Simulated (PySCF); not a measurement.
# What PBE and B3LYP cost for C2H8AlAsS

C2H8AlAsS (SMILES C[S][AlH][AsH]C) has 13 atoms, and is taken here as neutral and with spin multiplicity 1. An NMR calculation at the B3LYP/pcSseg-1 level (163 basis functions) needed 20 s in PySCF, on 1 thread of an Arm Neoverse V1.

Neighbour distances include: Al–As 2.43 Å, C–As 1.99 Å, Al–S 2.18 Å, C–S 1.83 Å. NMR calculations, run with PySCF 2.14.0 (with in-house routines). Settings: pcSseg-1 (163 functions); density fitting. Hardware for each run: 1 thread of an Arm Neoverse V1.
- KT3: 24 s; mean C shielding 176.0 ppm, mean H shielding 29.15 ppm, HOMO–LUMO gap 3.83 eV
- PBE: 24 s; mean C shielding 174.8 ppm, mean H shielding 28.94 ppm, HOMO–LUMO gap 3.74 eV
- B3LYP: 20 s; mean C shielding 174.2 ppm, mean H shielding 29.23 ppm, HOMO–LUMO gap 5.11 eV
- PBE0: 20 s; mean C shielding 180.1 ppm, mean H shielding 29.10 ppm, HOMO–LUMO gap 5.47 eV
- WP04: 20 s; mean C shielding 164.2 ppm, mean H shielding 29.66 ppm, HOMO–LUMO gap 5.00 eV

With matching settings and hardware, PBE0 took about 0.81 times as long as PBE. A ratio under one can come from fewer iterations or a quieter host.

Times are wall-clock times, each measured once on a host shared with other jobs, which makes it rough. The results hold for the settings shown, and need not be converged.
